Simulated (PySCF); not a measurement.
# How long does CAM-B3LYP take for C3DyN3?

C3DyN3 has 7 atoms, and is taken here as neutral and with spin multiplicity 1. A run at the CAM-B3LYP level (117 basis functions) needed 7.5 s in PySCF, on 2 threads of an Arm Neoverse V2, building on an earlier run.

Neighbour distances: Dy–N 2.20 Å, C–N 1.19 Å. Single points with forces, computed with PySCF 2.14.0. Settings: Dy lcecp-1-SVP with ECP55, N def2-SVP, C def2-SVP (117 functions); density fitting; 9 f electrons in the core, outside the multiplicity; started from an earlier run. Each one ran with 2 threads of an Arm Neoverse V2.
- BLYP: 5.6 s; energy −315.36893 hartree, HOMO–LUMO gap 2.69 eV
- PBE: 5.6 s; energy −315.12487 hartree, HOMO–LUMO gap 2.80 eV
- CAM-B3LYP: 7.5 s; energy −315.29061 hartree, HOMO–LUMO gap 7.57 eV

No ratio to PBE is drawn for CAM-B3LYP, because of a start from an earlier run.

The CAM-B3LYP run was launched with `OMP_NUM_THREADS=2 python run.py`.

Times are wall-clock times, each measured once on a shared host, where other jobs can slow it. The results hold for the settings shown, and need not be converged.
